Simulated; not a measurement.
What PBE and PBE0 cost for MnCl3

MnCl3 has 4 atoms, and is taken here as neutral and with spin multiplicity 1. A run at the PBE0-D4/def2-TZVP level (156 basis functions) finished in 8.5 s, on 4 threads of an Arm Neoverse V1, building on an earlier run. Every run below took under a minute.

Neighbour distances: Mn–Cl 2.10 Å. Single points, run with an electronic-structure code. Settings: no search from other starts. Each run used 4 threads of an Arm Neoverse V1.

Method      Basis                      Energy (hartree)  HOMO–LUMO gap (eV)  Wall time  Notes
BLYP-D4     def2-TZVP (156 functions)  −2531.77644       –                   4.7 s      started from an earlier run
PBE-D4      def2-TZVP (156 functions)  −2530.91989       –                   3.5 s      started from an earlier run
r²SCAN-D4   def2-TZVP (156 functions)  −2531.58453       0.71                14 s       started from an earlier run
HF          6-31G (66 functions)       −2527.98925       12.14               0.70 s
PBE0-D4     def2-TZVP (156 functions)  −2531.00381       3.71                8.5 s      started from an earlier run
r²SCAN0-D4  def2-TZVP (156 functions)  −2531.50959       4.15                16 s       started from an earlier run
ωB97X-V     def2-TZVP (156 functions)  −2531.32150       8.48                25 s       started from an earlier run

No ratio to PBE-D4/def2-TZVP is drawn for the higher levels, because of a start from an earlier run.

The PBE0-D4/def2-TZVP run was launched with:
    dft run in.yaml --threads 4 --pin off --events-out ev --progress --plain --max-ram 3916MiB

Each time is the wall time of a single run on a shared host, where other jobs can slow it. The program was a development build of December 2026, and later builds may differ in speed. Results belong to these settings; their convergence is not shown here.
